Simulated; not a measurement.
# Timings for C2H3AlN: HF and r²SCAN

C2H3AlN has 7 atoms, and is taken here as neutral and with spin multiplicity 2. A run at the r²SCAN-D4/def2-SVP level (75 basis functions) needed 4.2 s, on 1 thread of an Arm Neoverse V2. Every run below took under ten seconds.

Neighbour distances include: Al–N 2.00 Å, Al–C 2.13 to 2.25 Å, C–N 1.20 Å, C–C 1.39 Å. Single points, computed with an electronic-structure code. Settings: unrestricted. Each run used 1 thread of an Arm Neoverse V2.

| Method | Basis | Energy (hartree) | Wall time | Notes |
| --- | --- | --- | --- | --- |
| r²SCAN-D4 | def2-SVP (75 functions) | −374.84402 | 4.2 s | no search from other starts |
| HF | STO-3G (27 functions) | −369.18984 | 0.28 s |  |

No ratio is drawn from the two times, since the runs differ in settings.

The r²SCAN-D4/def2-SVP run was launched with `dft run input.yaml --threads 1 --pin off --max-ram 2610MiB --events-out events.jsonl --progress --plain --runs-dir runs`.

Times are wall-clock times, each measured once on a shared host, where other jobs can slow it. The times of the program are those of a development build of December 2026. Unless noted, its times include a search for a lower state from other starts. The results hold for the settings shown, and need not be converged.
